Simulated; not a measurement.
# Timings for InBGeSiH4: HF and r²SCAN

InBGeSiH4 has 8 atoms, and is taken here as neutral and with spin multiplicity 1. A run at the r²SCAN-D4/def2-SVP level (110 basis functions) finished in 1.1 s, on 2 threads of an Intel Xeon 6975P-C (Granite Rapids). Every run below took under ten seconds.

Neighbour distances include: In–Ge 2.89 Å, Ge–Si 2.20 Å, B–Ge 2.24 Å, Si–H 1.50 Å. Single points, computed with an electronic-structure code. Each one ran with 2 threads of an Intel Xeon 6975P-C (Granite Rapids).

| Method | Basis | Energy (hartree) | HOMO–LUMO gap (eV) | Wall time | Notes |
| --- | --- | --- | --- | --- | --- |
| r²SCAN-D4 | def2-SVP (110 functions) | −2583.46403 | 1.62 | 1.1 s | no search from other starts; core potential |
| HF | STO-3G (63 functions) | −8046.74690 | – | 0.58 s |  |

No cost ratio is given, since the runs differ in settings.

The r²SCAN-D4/def2-SVP run was launched with `dft run input.yaml --threads 2 --pin off --max-ram 4350MiB --events-out events.jsonl --progress --plain --runs-dir runs`.

Times are wall-clock times, each measured once on a host shared with other jobs, which makes it rough. The times of the program are those of a development build of December 2026. Unless noted, its times include a search for a lower state from other starts. The results hold for the settings shown, and need not be converged.
